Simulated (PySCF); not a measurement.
# How long does MP2 take for C3H7Ge?

C3H7Ge (SMILES C=C[CH2][GeH2-]) has 11 atoms, and is taken here with a charge of −1 and with spin multiplicity 1. A run at the MP2/def2-SVP level (109 basis functions) needed 34 s in PySCF, on 1 thread of an Intel Xeon at 2.7 GHz. Every run below took under a minute.

Neighbour distances: Ge–C 2.13 Å, C–C 1.33 to 1.45 Å, Ge–H 1.68 to 1.71 Å, C–H 1.08 to 1.09 Å. Single points with forces, run with PySCF 2.14.0. Each one ran with 1 thread of an Intel Xeon at 2.7 GHz.

| Method | Basis | Energy (hartree) | Correlation energy (hartree) | HOMO–LUMO gap (eV) | Wall time | Notes |
| --- | --- | --- | --- | --- | --- | --- |
| PBE | 6-31G** (109 functions) | −2194.73897 | – | 3.48 | 57 s |  |
| HF | def2-SVP (109 functions) | −2192.64114 | – | 11.00 | 20 s |  |
| B3LYP | 6-31G* (94 functions) | −2195.27583 | – | 5.02 | 49 s | Cartesian functions |
| PBE0 | def2-SVP (109 functions) | −2194.74832 | – | 5.18 | 52 s |  |
| MP2 | def2-SVP (109 functions) | −2193.29437 | −0.65323 | – | 34 s | 12 frozen orbitals |

At the same numerical settings on the same kind of machine, MP2/def2-SVP took about 0.66 times as long as PBE0/def2-SVP. A ratio under one can come from fewer iterations or a quieter host. The highest filled level lies above zero in at least one run, where the extra charge is then held only by the finite basis.

The MP2/def2-SVP run was launched with `OMP_NUM_THREADS=1 python job.py`.

Each time is the wall time of a single run on a host shared with other jobs, which makes it rough. The results hold for the settings shown, and need not be converged.
